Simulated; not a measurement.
# The cost of calculations on In3GaN4

The system is a crystal of composition In3GaN4. A run at the HSE06 level (8 atoms, 4×4×4 k mesh) took 2.7 min, on 4 threads of an Arm Neoverse V2. Every run below took under five minutes.

Cell: 8 atoms, space group Cm, edges of 5.968, 5.968 and 5.982 Å, angles of 99.5°, 99.5° and 33.5°, 14.47 Å³ per atom. Single points with forces, stress and bands on a path, computed with an electronic-structure code. Settings: no spin polarisation. Each one ran with 4 threads of an Arm Neoverse V2.

| Method | Basis | k mesh | Gap (eV) | Pressure (GPa) | Largest force (eV/Å) | Wall time | Notes |
| --- | --- | --- | --- | --- | --- | --- | --- |
| PBE | PAW, 420 eV | 8×8×4 | none | 4.4 | 0.075 | 15 s |  |
| r²SCAN | PAW, 500 eV | 8×8×4 | 0.18 | 0.0 | 0.002 | 24 s | also fields on a grid |
| HSE06 | PAW, 420 eV | 4×4×4 | 0.86 | −1.1 | 0.147 | 2.7 min |  |

No ratio to PBE is drawn for r²SCAN or HSE06, since the runs differ in settings.

Starting cell: 8 atoms, space group Cm, edges of 3.453, 5.980 and 6.597 Å, angles of 117°, 105.2° and 90°, 14.51 Å³ per atom. Relaxations of cell and atoms, run with an electronic-structure code. Settings: a 6×6×6 k mesh; no spin polarisation. Each run used 4 threads of an Intel Xeon at 2.5 GHz (Skylake/Cascade Lake).

| Method | Basis | Relaxed volume (Å³/atom) | Gap (eV) | Wall time |
| --- | --- | --- | --- | --- |
| PBEsol | PAW, 420 eV | 14.40 | none | 2.3 min |
| r²SCAN | PAW, 500 eV | 14.48 | 0.33 | 3.7 min |

No cost ratio is given, since the runs differ in settings.

The HSE06 run was launched with `dft run input.yaml --threads 4 --pin off --max-ram 6451MiB --backend cpu --events-out ev --progress --plain --runs-dir out`.

Times are wall-clock times, each measured once on a host shared with other jobs, which makes it rough. The program was a development build of December 2026, and later builds may differ in speed. Gaps are read on the k mesh, which can miss the band edges. The results hold for the settings shown, and need not be converged.
